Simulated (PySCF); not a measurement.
# What BP86 and B3LYP cost for RaN4H12

RaN4H12 has 17 atoms, and is taken here with a charge of +2 and with spin multiplicity 1. A run at the B3LYP level (156 basis functions) needed 6.2 s in PySCF, on 4 threads of an Arm Neoverse V2, building on an earlier run. Every run below took under ten seconds.

Neighbour distances: Ra–N 2.95 Å, N–H 1.03 Å. Single points with forces, run with PySCF 2.14.0. Settings: Ra CRENBL with ECP78, N def2-SVP, H def2-SVP (156 functions); density fitting; started from an earlier run. Each run used 4 threads of an Arm Neoverse V2.
- BP86: 6.0 s; energy −249.84350 hartree, HOMO–LUMO gap 6.67 eV
- revPBE: 5.7 s; energy −249.75731 hartree, HOMO–LUMO gap 6.33 eV
- HF: 2.8 s; energy −248.06375 hartree, HOMO–LUMO gap 14.58 eV
- B3LYP: 6.2 s; energy −249.80741 hartree, HOMO–LUMO gap 8.03 eV

No ratio to BP86 is drawn for B3LYP, because of a start from an earlier run.

The B3LYP run was launched with `OMP_NUM_THREADS=4 python run.py`.

Each time is the wall time of a single run on a host shared with other jobs, which makes it rough. Results belong to these settings; their convergence is not shown here.
